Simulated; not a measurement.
# The cost of calculations on W2O

The system is a crystal of composition W2O. A run at the r²SCAN level (6 atoms, 12×12×4 k mesh) finished in 21 s, on 1 thread of an Arm Neoverse V1. Every run below took under five minutes.

Cell: 6 atoms, space group P6_3/mmc, edges of 2.933, 2.933 and 10.217 Å, angles of 90°, 90° and 120°, 12.69 Å³ per atom. Single points with forces and stress, computed with an electronic-structure code. Settings: a 12×12×4 k mesh; no spin polarisation. Hardware for each run: 1 thread of an Arm Neoverse V1.

| Method | Basis | Gap (eV) | Pressure (GPa) | Largest force (eV/Å) | Wall time | Notes |
| --- | --- | --- | --- | --- | --- | --- |
| PBE | PAW, 420 eV | none | 0.0 | 0.002 | 91 s | also bands on a path, DOS, Bader charges, populations and fields on a grid |
| r²SCAN | PAW, 500 eV | none | −5.9 | 0.164 | 21 s |  |

No ratio is drawn from the two times, since the runs differ in settings.

The r²SCAN run was launched with `dft run input.yaml --threads 1 --pin off --max-ram 2560MiB --backend cpu --events-out ev --progress --plain --runs-dir out`.

Times are wall-clock times, each measured once on a host shared with other jobs, which makes it rough. The program was a development build of December 2026, and later builds may differ in speed. Results belong to these settings; their convergence is not shown here.
